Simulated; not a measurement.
# C2H8GeO2Si: results and run times by method

C2H8GeO2Si (SMILES C=C[SiH](O)[GeH2][OH]) has 14 atoms, and is taken here as neutral and with spin multiplicity 1. A run at the CCSD(T)/def2-TZVPP level (326 basis functions) needed 9.0 s, on one NVIDIA H100 GPU and 2 threads of an AMD EPYC 7R13 (Zen 3).

Neighbour distances include: Ge–Si 2.40 Å, Ge–O 1.80 Å, Si–O 1.66 Å, Si–C 1.85 Å. Single points, run with an electronic-structure code. Each one ran with one NVIDIA H100 GPU and 2 threads of an AMD EPYC 7R13 (Zen 3).

| Method | Basis | Energy (hartree) | Correlation energy (hartree) | HOMO–LUMO gap (eV) | Dipole (D) | Wall time | Notes |
| --- | --- | --- | --- | --- | --- | --- | --- |
| PBE-D4 | def2-TZVPP (326 functions) | −2597.39985 | – | 4.15 | 1.98 | 2.2 s | also forces |
| r²SCAN-D4 | def2-TZVPP (326 functions) | −2597.97288 | – | 4.67 | 2.04 | 2.5 s | also forces |
| PBE0-D4 | def2-TZVPP (326 functions) | −2597.49246 | – | 6.33 | – | 2.5 s |  |
| ωB97M-V | def2-TZVPP (326 functions) | −2597.89989 | – | 10.23 | 2.10 | 5.5 s | also forces |
| ωB97X-V | def2-TZVPP (326 functions) | −2597.81757 | – | 10.66 | – | 4.6 s |  |
| B2PLYP | def2-TZVPP (326 functions) | −2597.46864 | – | – | – | 3.3 s | 18 frozen orbitals |
| MP2 | def2-QZVPP (627 functions) | −2596.16352 | −1.51794 | – | – | 5.5 s | 18 frozen orbitals |
| CCSD(T) | def2-TZVPP (326 functions) | −2595.85752 | −1.27400 | – | – | 9.0 s | 18 frozen orbitals |

No ratio to PBE-D4/def2-TZVPP is drawn for the higher levels, because of different settings or a GPU on a shared host.

The CCSD(T)/def2-TZVPP run was launched with `dft run in.yaml --threads 2 --pin off --events-out ev --progress --plain --max-ram 22528MiB --backend cuda --devices 0, --max-vram 18GiB`.

Each time is the wall time of a single run on a host shared with other jobs, which makes it rough. Other jobs may have used the GPU too. The program was a development build of December 2026, and later builds may differ in speed. Unless noted, its times include a search for a lower state from other starts. Results belong to these settings; their convergence is not shown here.
